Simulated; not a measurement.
# How long does CCSD(T) take for C3H9BGeO2?

C3H9BGeO2 (SMILES CC[CH]1OB[O][GeH2]1) has 16 atoms, and is taken here as neutral and with spin multiplicity 1. A run at the CCSD(T)/def2-SVP level (161 basis functions) took 66 s, on 4 threads of an Arm Neoverse V1. Every run below took under five minutes.

Neighbour distances include: Ge–O 1.83 Å, Ge–C 2.00 Å, C–O 1.43 Å, B–O 1.36 to 1.37 Å. Single points, run with an electronic-structure code. Each run used 4 threads of an Arm Neoverse V1.

| Method | Basis | Energy (hartree) | Correlation energy (hartree) | Wall time | Notes |
| --- | --- | --- | --- | --- | --- |
| MP2 | def2-TZVPP (360 functions) | −2370.18812 | −1.33740 | 12 s | 15 frozen orbitals |
| CCSD(T) | def2-SVP (161 functions) | −2369.43324 | −1.18843 | 66 s | 15 frozen orbitals |

No ratio is drawn from the two times, since the runs differ in settings.

Another geometry was used too. Neighbour distances include: Ge–O 1.78 Å, Ge–C 2.03 Å, C–O 1.42 Å, B–O 1.35 to 1.36 Å. Single point, computed with an electronic-structure code. Settings: def2-SVP (161 functions); no search from other starts. r²SCAN-D4 took 2.6 s on 4 threads of an Arm Neoverse V1. Result: energy −2371.48992 hartree.

The CCSD(T)/def2-SVP run was launched with `dft run input.yaml --threads 4 --pin off --max-ram 7830MiB --events-out events.jsonl --progress --plain --runs-dir runs`.

Times are wall-clock times, each measured once on a host shared with other jobs, which makes it rough. The times of the program are those of a development build of December 2026. Unless noted, its times include a search for a lower state from other starts. The results hold for the settings shown, and need not be converged.
